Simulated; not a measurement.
The cost of calculations on CuSi47C48

The system is a supercell of composition CuSi47C48 with a charge of −2 per cell. A run at the HSE06 level (96 atoms, 1×1×1 shifted k mesh) took 39 s, on one NVIDIA GB200 GPU and 8 threads of an Arm Neoverse V2. Every run below took under a minute.

Cell: 96 atoms, edges of 9.234, 10.663 and 10.076 Å, angles of 90°, 10.33 Å³ per atom. Single point with forces, populations and analysis of states, run with an electronic-structure code. Settings: plane waves to 420 eV with PAW; a 1×1×1 shifted k mesh; spin-polarised; symmetry off. HSE06 took 39 s on one NVIDIA GB200 GPU and 8 threads of an Arm Neoverse V2. Result: largest force 0.433 eV/Å.

At one k point in this cell, the results of HSE06 may be off.

Starting cell: 96 atoms, edges of 9.234, 10.663 and 10.076 Å, angles of 90°, 10.33 Å³ per atom. Its atoms' positions may differ from those above. Relaxation of the atoms, run with an electronic-structure code. Further output: populations. Settings: plane waves to 420 eV with PAW; a 1×1×1 shifted k mesh; spin-polarised; symmetry off. PBEsol took 6.3 s on one NVIDIA GB200 GPU and 8 threads of an Arm Neoverse V2. Result: gap 0.12 eV, net moment 1.00 μB.

The HSE06 run was launched with:
    dft run in.yaml --threads 8 --pin off --max-ram 118750MiB --runs-dir r --events-out ev --progress --plain --backend cuda --devices 0, --max-vram 170GiB

Times are wall-clock times, each measured once on a host shared with other jobs, which makes it rough. Other jobs may have used the GPU too. The program was a development build of December 2026, and later builds may differ in speed. With spin, its times can include a search for a lower state. Gaps lie between the cell's highest filled and lowest empty level on the k mesh. The results hold for the settings shown, and need not be converged.
